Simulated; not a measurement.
# Timings for CHGeO2: r²SCAN, CCSD(T) and more

CHGeO2 (SMILES O=[C+][O][GeH]) has 5 atoms, and is taken here with a charge of +1 and with spin multiplicity 1. A run at the CCSD(T)/def2-TZVPP level (155 basis functions) took 61 s, on 1 thread of an Arm Neoverse V2. Every run below took under five minutes.

Neighbour distances: Ge–O 2.17 Å, C–O 1.12 to 1.17 Å, Ge–H 1.62 Å. Single points, computed with an electronic-structure code. Each one ran with 1 thread of an Arm Neoverse V2.

| Method | Basis | Energy (hartree) | Wall time | Notes |
| --- | --- | --- | --- | --- |
| r²SCAN-D4 | def2-SVP (79 functions) | −2265.35107 | 1.6 s | no search from other starts |
| HF | STO-3G (34 functions) | −2237.16627 | 0.16 s |  |

No cost ratio is given, since the runs differ in settings.

Another geometry was used too. Neighbour distances: Ge–O 2.16 Å, C–O 1.15 to 1.20 Å, Ge–H 1.60 Å. Single point, computed with an electronic-structure code. Settings: def2-TZVPP (155 functions). CCSD(T) (12 frozen orbitals) took 61 s on 1 thread of an Arm Neoverse V2. Result: energy −2264.20448 hartree, correlation energy −0.84235 hartree.

The CCSD(T)/def2-TZVPP run was launched with `dft run input.yaml --threads 1 --pin off --max-ram 2610MiB --events-out events.jsonl --progress --plain --runs-dir runs`.

Each time is the wall time of a single run on a host shared with other jobs, which makes it rough. The times of the program are those of a development build of December 2026. Unless noted, its times include a search for a lower state from other starts. The results hold for the settings shown, and need not be converged.
